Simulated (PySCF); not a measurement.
# The cost of calculations on C2DyN2S2

C2DyN2S2 has 7 atoms, and is taken here as neutral and with spin multiplicity 1. A run at the r²SCAN level (123 basis functions) finished in 10 s in PySCF, on 2 threads of an Arm Neoverse V1, building on an earlier run. Every run below took under a minute.

Neighbour distances: Dy–N 2.32 Å, C–S 1.59 Å, C–N 1.20 Å. Single points with forces, run with PySCF 2.14.0. Settings: Dy lcecp-0-SVP with ECP56, N def2-SVP, C def2-SVP, S def2-SVP (123 functions); density fitting; 10 f electrons in the core, outside the multiplicity; started from an earlier run. Each one ran with 2 threads of an Arm Neoverse V1.
- M06-L: 9.7 s; energy −1012.76559 hartree, HOMO–LUMO gap 3.05 eV, dipole 5.76 D
- r²SCAN: 10 s; energy −1012.61408 hartree, HOMO–LUMO gap 3.06 eV, dipole 5.61 D

No ratio is drawn from the two times, because of a start from an earlier run.

The r²SCAN run was launched with `OMP_NUM_THREADS=2 python run.py`.

Each time is the wall time of a single run on a host shared with other jobs, which makes it rough. The results hold for the settings shown, and need not be converged.
